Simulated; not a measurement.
# Timings for Li2BeSnSe4: PBE and r²SCAN

The system is a crystal of composition Li2BeSnSe4. A run at the r²SCAN level (8 atoms, 6×6×6 k mesh) needed 44 s, on 2 threads of an Arm Neoverse V1. Every run below took under five minutes.

Cell: 8 atoms, space group I-4, edges of 6.788 Å, angles of 128.9°, 128.9° and 75.2°, 23.06 Å³ per atom. Single points with forces, stress and bands on a path, run with an electronic-structure code. Settings: a 6×6×6 k mesh; no spin polarisation. Each run used 2 threads of an Arm Neoverse V1.

| Method | Basis | Gap (eV) | Pressure (GPa) | Largest force (eV/Å) | Wall time |
| --- | --- | --- | --- | --- | --- |
| PBE | PAW, 420 eV | 1.91 | 1.1 | 0.242 | 21 s |
| r²SCAN | PAW, 500 eV | 2.32 | 0.0 | 0.001 | 44 s |

No ratio is drawn from the two times, since the runs differ in settings.

Starting cell: 8 atoms, space group I-4, edges of 6.736 Å, angles of 128.8°, 128.8° and 75.4°, 22.59 Å³ per atom. Relaxation of cell and atoms, computed with an electronic-structure code. Settings: plane waves to 500 eV with PAW; a 6×6×6 k mesh; no spin polarisation. r²SCAN+rVV10 took 68 s on 4 threads of an Arm Neoverse V2. Result: relaxed volume 22.69 Å³/atom, gap 2.32 eV.

The r²SCAN run was launched with `dft run input.yaml --threads 2 --pin off --max-ram 3686MiB --backend cpu --events-out ev --progress --plain --runs-dir out`.

Times are wall-clock times, each measured once on a host shared with other jobs, which makes it rough. The times of the program are those of a development build of December 2026. Gaps are read on the k mesh, which can miss the band edges. The results hold for the settings shown, and need not be converged.
